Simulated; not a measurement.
# The cost of calculations on VSi16C15

The system is a supercell of composition VSi16C15. A run at the r²SCAN level (32 atoms, 4×4×2 k mesh) needed 2.8 min, on 4 threads of an Arm Neoverse V1. Every run below took under ten minutes.

Starting cell: 32 atoms, edges of 6.152, 6.152 and 10.096 Å, angles of 90°, 90° and 120°, 10.34 Å³ per atom. Relaxation of the atoms, run with an electronic-structure code. Further output: populations and field gradients. Settings: plane waves to 420 eV with PAW; a 4×4×2 k mesh; spin-polarised. PBE took 8.8 min on 4 threads of an Arm Neoverse V1. Result: gap 0.19 eV, net moment 1.00 μB.

Cell: 32 atoms, edges of 6.152, 6.152 and 10.096 Å, angles of 90°, 90° and 120°, 10.34 Å³ per atom. Its atoms' positions may differ from those above. Single point with forces, stress, populations and field gradients, computed with an electronic-structure code. Settings: plane waves to 500 eV with PAW; a 4×4×2 k mesh; spin-polarised. r²SCAN took 2.8 min on 4 threads of an Arm Neoverse V1. Result: gap 0.54 eV, pressure 5.8 GPa, largest force 0.353 eV/Å, net moment 1.00 μB.

The r²SCAN run was launched with `dft run input.yaml --threads 4 --pin off --max-ram 8192MiB --backend cpu --events-out ev --progress --plain --runs-dir out`.

Times are wall-clock times, each measured once on a host shared with other jobs, which makes it rough. The times of the program are those of a development build of December 2026. With spin, its times can include a search for a lower state. Gaps lie between the cell's highest filled and lowest empty level on the k mesh. The results hold for the settings shown, and need not be converged.
